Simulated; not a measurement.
How long does CCSD(T) take for B2GeH3OF?

B2GeH3OF has 8 atoms, and is taken here as neutral and with spin multiplicity 1. A run at the CCSD(T)/def2-TZVPP level (214 basis functions) finished in 1.7 min, on 4 threads of an Arm Neoverse V2.

Neighbour distances include: Ge–O 1.87 Å, B–Ge 2.07 to 2.45 Å, B–F 1.33 Å, B–O 1.35 Å. Single points, run with an electronic-structure code. Hardware for each run: 4 threads of an Arm Neoverse V2.

Method     Basis                       Energy (hartree)  Correlation energy (hartree)  HOMO–LUMO gap (eV)  Dipole (D)  Wall time  Notes
BLYP-D4    def2-TZVPP (214 functions)  −2303.75221       –                             2.43                –           1.6 s
revPBE-D4  def2-TZVPP (214 functions)  −2303.50768       –                             2.41                –           1.4 s
B97M-V     def2-TZVPP (214 functions)  −2303.30795       –                             2.87                –           6.5 s
r²SCAN-D4  def2-TZVPP (214 functions)  −2303.60855       –                             2.86                2.78        3.6 s      also forces
BHLYP-D4   def2-TZVPP (214 functions)  −2303.62076       –                             6.68                –           2.0 s
HSE06-D4   def2-TZVPP (214 functions)  −2303.21183       –                             3.73                –           2.3 s
PBE0-D4    def2-TZVPP (214 functions)  −2303.22252       –                             4.51                –           1.9 s
PBE-QIDH   def2-TZVPP (214 functions)  −2302.86034       –                             –                   –           3.8 s      13 frozen orbitals
MP2        def2-QZVPP (407 functions)  −2302.23233       −1.23417                      –                   –           15 s       13 frozen orbitals
RPA@PBE    def2-TZVPP (214 functions)  −2302.31772       −1.44802                      –                   –           3.8 s      13 frozen orbitals
CCSD(T)    def2-TZVPP (214 functions)  −2301.91864       −0.97254                      –                   –           1.7 min    13 frozen orbitals

On like hardware and at like settings, PBE-QIDH/def2-TZVPP took about 2.4 times as long as BLYP-D4/def2-TZVPP, RPA@PBE/def2-TZVPP about 2.4 times and CCSD(T)/def2-TZVPP about 64 times. No ratio to BLYP-D4/def2-TZVPP is drawn for r²SCAN-D4/def2-TZVPP or MP2/def2-QZVPP, since the runs differ in settings.

The CCSD(T)/def2-TZVPP run was launched with:
    dft run in.yaml --threads 4 --pin off --events-out ev --progress --plain --max-ram 10444MiB

Times are wall-clock times, each measured once on a shared host, where other jobs can slow it. The program was a development build of December 2026, and later builds may differ in speed. Unless noted, its times include a search for a lower state from other starts. The results hold for the settings shown, and need not be converged.
